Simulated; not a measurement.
# C5H4FN3 at 3 levels of theory: results, times and hardware

C5H4FN3 (SMILES N=Cc1ncc(F)cn1) has 13 atoms, and is taken here as neutral and with spin multiplicity 1. A run at the CCSD(T)/def2-SVP level (146 basis functions) took 48 s, on 4 threads of an Arm Neoverse V1. Every run below took under a minute.

Neighbour distances include: C–F 1.33 Å, C–N 1.27 to 1.34 Å, C–C 1.39 to 1.49 Å, N–H 1.03 Å. Single points, run with an electronic-structure code. Each one ran with 4 threads of an Arm Neoverse V1.

| Method | Basis | Energy (hartree) | Correlation energy (hartree) | Wall time | Notes |
| --- | --- | --- | --- | --- | --- |
| MP2 | def2-TZVPP (335 functions) | −456.20136 | −1.60444 | 12 s | 9 frozen orbitals |
| CCSD(T) | def2-SVP (146 functions) | −455.45358 | −1.38457 | 48 s | 9 frozen orbitals |

No cost ratio is given, since the runs differ in settings.

Another geometry was used too. Neighbour distances include: C–F 1.34 Å, C–N 1.25 to 1.33 Å, C–C 1.39 to 1.48 Å, N–H 1.02 Å. Single point, run with an electronic-structure code. Settings: def2-SVP (146 functions); no search from other starts. r²SCAN-D4 took 1.8 s on 4 threads of an Arm Neoverse V1. Result: energy −456.42127 hartree.

The CCSD(T)/def2-SVP run was launched with `dft run input.yaml --threads 4 --pin off --max-ram 7830MiB --events-out events.jsonl --progress --plain --runs-dir runs`.

Each time is the wall time of a single run on a shared host, where other jobs can slow it. The times of the program are those of a development build of December 2026. Unless noted, its times include a search for a lower state from other starts. Results belong to these settings; their convergence is not shown here.
